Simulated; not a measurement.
# How long does CCSD(T) take for C5H8OSe?

C5H8OSe (SMILES CC1CC(=O)C[Se]1) has 15 atoms, and is taken here as neutral and with spin multiplicity 1. A run at the CCSD(T)/def2-SVP level (156 basis functions) took 65 s, on 4 threads of an Arm Neoverse V1. Every run below took under five minutes.

Neighbour distances: C–Se 1.97 to 2.01 Å, C–O 1.21 Å, C–C 1.53 Å, C–H 1.10 to 1.11 Å. Single points, computed with an electronic-structure code. Each one ran with 4 threads of an Arm Neoverse V1.

| Method | Basis | Energy (hartree) | Correlation energy (hartree) | HOMO–LUMO gap (eV) | Dipole (D) | Wall time | Notes |
| --- | --- | --- | --- | --- | --- | --- | --- |
| PBE0 | def2-SVPD (228 functions) | −2671.05814 | – | 5.40 | 1.99 | 13 s | also forces |
| MP2 | def2-TZVPP (346 functions) | −2670.14130 | −1.33791 | – | – | 18 s | 15 frozen orbitals |
| CCSD(T) | def2-SVP (156 functions) | −2669.39442 | −1.19428 | – | – | 65 s | 15 frozen orbitals |

No ratio to PBE0/def2-SVPD is drawn for MP2/def2-TZVPP or CCSD(T)/def2-SVP, since the runs differ in settings.

Another geometry was used too. Neighbour distances: C–Se 1.95 to 2.00 Å, C–O 1.20 Å, C–C 1.51 to 1.52 Å, C–H 1.09 to 1.10 Å. Single point, run with an electronic-structure code. Settings: def2-SVP (156 functions); no search from other starts. r²SCAN-D4 took 3.3 s on 4 threads of an Arm Neoverse V1. Result: energy −2671.47289 hartree.

The CCSD(T)/def2-SVP run was launched with `dft run input.yaml --threads 4 --pin off --max-ram 7830MiB --events-out events.jsonl --progress --plain --runs-dir runs`.

Each time is the wall time of a single run on a host shared with other jobs, which makes it rough. The times of the program are those of a development build of December 2026. Unless noted, its times include a search for a lower state from other starts. Results belong to these settings; their convergence is not shown here.
